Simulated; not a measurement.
# How long does PBE0 take for HfO3?

HfO3 has 4 atoms, and is taken here as neutral and with spin multiplicity 1. A run at the PBE0-D4/def2-TZVPD level (163 basis functions) took 3.7 s, on 4 threads of an Arm Neoverse V2, building on an earlier run. Every run below took under ten seconds.

Neighbour distances: Hf–O 1.88 to 1.91 Å. Single points, computed with an electronic-structure code. Settings: def2-TZVPD (163 functions); no search from other starts; core potential; started from an earlier run. Each one ran with 4 threads of an Arm Neoverse V2.
- PBE-D4: 1.6 s; energy −273.53770 hartree
- r²SCAN-D4: 3.9 s; energy −273.63403 hartree
- PBE0-D4: 3.7 s; energy −273.43088 hartree, HOMO–LUMO gap 1.56 eV

No ratio to PBE-D4 is drawn for r²SCAN-D4 or PBE0-D4, because of a start from an earlier run.

The PBE0-D4 run was launched with `dft run in.yaml --threads 4 --pin off --events-out ev --progress --plain --max-ram 3916MiB`.

Times are wall-clock times, each measured once on a host shared with other jobs, which makes it rough. The program was a development build of December 2026, and later builds may differ in speed. Results belong to these settings; their convergence is not shown here.
